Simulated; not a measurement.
# C32H18: results and run times by method

C32H18 (SMILES C#Cc1ccc(C#Cc2ccc(C#Cc3ccc(C#Cc4ccccc4)cc3)cc2)cc1) has 50 atoms, and is taken here as neutral and with spin multiplicity 3, which need not be its ground state. A run at the PBE0-D4/def2-TZVP level (1100 basis functions) took 28 s, on one NVIDIA H100 GPU and 2 threads of an AMD EPYC 7R13 (Zen 3).

Neighbour distances: C–C 1.23 to 1.43 Å, C–H 1.08 to 1.10 Å. Single points, run with an electronic-structure code. Settings: def2-TZVP (1100 functions); unrestricted; no search from other starts; density fitting. Each one ran with one NVIDIA H100 GPU and 2 threads of an AMD EPYC 7R13 (Zen 3).

| Method | Energy (hartree) | Wall time | Notes |
| --- | --- | --- | --- |
| PBE-D4 | −1228.84239 | 20 s | started from an earlier run |
| PBE0-D4 | −1228.90592 | 28 s |  |

No cost ratio is given, since the runs differ in settings.

The PBE0-D4 run was launched with `dft run in.yaml --threads 2 --pin off --events-out ev --progress --plain --max-ram 32768MiB --backend cuda --devices 0, --max-vram 18GiB`.

Each time is the wall time of a single run on a host shared with other jobs, which makes it rough. Other jobs may have used the GPU too. The program was a development build of December 2026, and later builds may differ in speed. Results belong to these settings; their convergence is not shown here.
